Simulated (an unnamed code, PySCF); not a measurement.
# How long does CCSD(T) take for C5H8FNO?

C5H8FNO (SMILES O=C1NCCC1CF) has 16 atoms, and is taken here as neutral and with spin multiplicity 1. A run at the CCSD(T)/def2-SVP level (152 basis functions) finished in 2.7 min in the unnamed code, on 2 threads of an Arm Neoverse N1.

Neighbour distances include: C–F 1.37 Å, C–O 1.21 Å, C–N 1.36 to 1.44 Å, C–C 1.51 to 1.53 Å. Single points, run with the unnamed code. Each one ran with 2 threads of an Arm Neoverse N1.

| Method | Basis | Energy (hartree) | Correlation energy (hartree) | Wall time | Notes |
| --- | --- | --- | --- | --- | --- |
| MP2 | def2-TZVPP (360 functions) | −424.44228 | −1.50539 | 33 s | 8 frozen orbitals |
| CCSD(T) | def2-SVP (152 functions) | −423.74606 | −1.29964 | 2.7 min | 8 frozen orbitals |

No cost ratio is given, since the runs differ in settings.

Another geometry was used too. Neighbour distances include: C–F 1.37 Å, C–O 1.21 Å, C–N 1.35 to 1.44 Å, C–C 1.52 to 1.53 Å. TDDFT calculation with polarisability, run with PySCF 2.14.0 (with in-house routines). Settings: def2-SVPD (230 functions); density fitting; continuum solvent, acetonitrile; WP04 (1 singlet). Result: lowest singlet excitation 5.97 eV, HOMO–LUMO gap 6.91 eV.

Neighbour distances include: C–F 1.37 Å, C–O 1.21 Å, C–N 1.35 to 1.44 Å, C–C 1.52 to 1.53 Å. Single point, computed with the unnamed code. Settings: def2-SVP (152 functions); no search from other starts. r²SCAN-D4 took 7.2 s on 2 threads of an Arm Neoverse N1. Result: energy −424.64132 hartree, HOMO–LUMO gap 5.96 eV.

The CCSD(T)/def2-SVP run was launched with `dft run input.yaml --threads 2 --pin off --max-ram 5220MiB --events-out events.jsonl --progress --plain --runs-dir runs`.

Each time is the wall time of a single run on a host shared with other jobs, which makes it rough. The unnamed code was a development build of December 2026, and later builds may differ in speed. Unless noted, its times include a search for a lower state from other starts. The results hold for the settings shown, and need not be converged.
